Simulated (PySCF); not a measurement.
# How long does CCSD(T) take for C2H12N2Si?

C2H12N2Si has 17 atoms, and is taken here as neutral and with spin multiplicity 1. A run at the CCSD(T)/def2-SVP level (134 basis functions) took 89 s in PySCF, on 8 threads of an Intel Xeon Platinum 8259CL (Cascade Lake). Every run below took under five minutes.

Neighbour distances include: Si–N 1.71 Å, C–N 1.44 Å, Si–H 1.49 to 1.50 Å, N–H 1.01 Å. No bond of normal length joins C2H9NSi and NH3, which come within 2.55 Å. Single points, computed with PySCF 2.14.0. Settings: density fitting. Each run used 8 threads of an Intel Xeon Platinum 8259CL (Cascade Lake).

| Method | Basis | Energy (hartree) | Correlation energy (hartree) | HOMO–LUMO gap (eV) | Dipole (D) | Wall time | Notes |
| --- | --- | --- | --- | --- | --- | --- | --- |
| PBE-D4 | def2-TZVPP (334 functions) | −482.11446 | – | 4.73 | 1.36 | 26 s |  |
| SVWN5 | def2-TZVPP (334 functions) | −479.65050 | – | 4.58 | 1.42 | 17 s |  |
| r²SCAN-D4 | def2-TZVPP (334 functions) | −482.37467 | – | 5.46 | 1.36 | 44 s |  |
| B3LYP-D4 | def2-TZVPP (334 functions) | −482.57384 | – | 6.34 | 1.37 | 19 s |  |
| PBE0-D4 | def2-TZVPP (334 functions) | −482.17047 | – | 6.85 | 1.36 | 18 s |  |
| ωB97M-V | def2-TZVPP (334 functions) | −482.38530 | – | 10.62 | 1.37 | 87 s |  |
| PBE-QIDH | def2-TZVPP (334 functions) | −482.05465 | – | – | – | 22 s | 9 frozen orbitals |
| MP2 | def2-TZVPP (334 functions) | −481.58058 | −0.93691 | – | – | 5.1 s | 9 frozen orbitals |
| CCSD(T) | def2-SVP (134 functions) | −481.17078 | −0.85183 | – | – | 89 s | 9 frozen orbitals |

With matching settings and hardware, r²SCAN-D4/def2-TZVPP took about 1.7 times as long as PBE-D4/def2-TZVPP, ωB97M-V/def2-TZVPP about 3.4 times and PBE-QIDH/def2-TZVPP about 0.84 times. A ratio under one can come from fewer iterations or a quieter host. No ratio to PBE-D4/def2-TZVPP is drawn for MP2/def2-TZVPP or CCSD(T)/def2-SVP, because of different settings or possibly different loads on the hosts.

The CCSD(T)/def2-SVP run was launched with `python input.py`.

Each time is the wall time of a single run on a host shared with other jobs, which makes it rough. Results belong to these settings; their convergence is not shown here.
